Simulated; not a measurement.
# What r²SCAN and CCSD(T) cost for C4H4FNO

C4H4FNO (SMILES N#CC1(F)CCO1) has 11 atoms, and is taken here as neutral and with spin multiplicity 1. A run at the CCSD(T)/def2-SVP level (118 basis functions) finished in 21 s, on 2 threads of an Intel Xeon Platinum 8488C (Sapphire Rapids). Every run below took under a minute.

Neighbour distances include: C–F 1.36 Å, C–O 1.39 to 1.44 Å, C–N 1.16 Å, C–C 1.48 to 1.53 Å. Single points, computed with an electronic-structure code. Each run used 2 threads of an Intel Xeon Platinum 8488C (Sapphire Rapids).
- MP2 (def2-TZVPP, 273 functions; 7 frozen orbitals): 10 s; energy −383.95288 hartree, correlation energy −1.30200 hartree
- CCSD(T) (def2-SVP, 118 functions; 7 frozen orbitals): 21 s; energy −383.31012 hartree, correlation energy −1.11340 hartree

No cost ratio is given, since the runs differ in settings.

Another geometry was used too. Neighbour distances include: C–F 1.38 Å, C–O 1.40 to 1.44 Å, C–N 1.14 Å, C–C 1.46 to 1.54 Å. Single point, computed with an electronic-structure code. Settings: def2-SVP (118 functions); no search from other starts. r²SCAN-D4 took 1.5 s on 2 threads of an Intel Xeon Platinum 8488C (Sapphire Rapids). Result: energy −384.09302 hartree, HOMO–LUMO gap 6.68 eV.

The CCSD(T)/def2-SVP run was launched with `dft run input.yaml --threads 2 --pin off --max-ram 5220MiB --events-out events.jsonl --progress --plain --runs-dir runs`.

Each time is the wall time of a single run on a host shared with other jobs, which makes it rough. The program was a development build of December 2026, and later builds may differ in speed. Unless noted, its times include a search for a lower state from other starts. The results hold for the settings shown, and need not be converged.
